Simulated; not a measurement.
# Timings for Na2MgSb2O6: PBE and r²SCAN

The system is a periodic cell of composition Na2MgSb2O6. A relaxation of cell and atoms at the r²SCAN level (11 atoms, 4×4×4 k mesh) finished in 12 min, on 1 thread of an Arm Neoverse V2.

Starting cell: 11 atoms, space group P1, edges of 5.384, 5.522 and 6.181 Å, angles of 82°, 64.2° and 69.5°, 14.09 Å³ per atom. Relaxations of cell and atoms, computed with an electronic-structure code. Settings: no spin polarisation.

| Method | Basis | k mesh | Relaxed volume (Å³/atom) | Gap (eV) | Wall time | Hardware |
| --- | --- | --- | --- | --- | --- | --- |
| PBE | PAW, 420 eV | 6×6×6 | 14.14 | 2.40 | 30 min | 1 thread, Arm Neoverse V1 |
| r²SCAN | PAW, 500 eV | 4×4×4 | 13.62 | 3.10 | 12 min | 1 thread, Arm Neoverse V2 |

No cost ratio is given, since the runs differ in hardware and settings.

The r²SCAN run was launched with `dft run input.yaml --threads 1 --pin off --max-ram 3072MiB --backend cpu --events-out ev --progress --plain --runs-dir out`.

Each time is the wall time of a single run on a shared host, where other jobs can slow it. The times of the program are those of a development build of December 2026. Gaps are read on the k mesh, which can miss the band edges. Results belong to these settings; their convergence is not shown here.
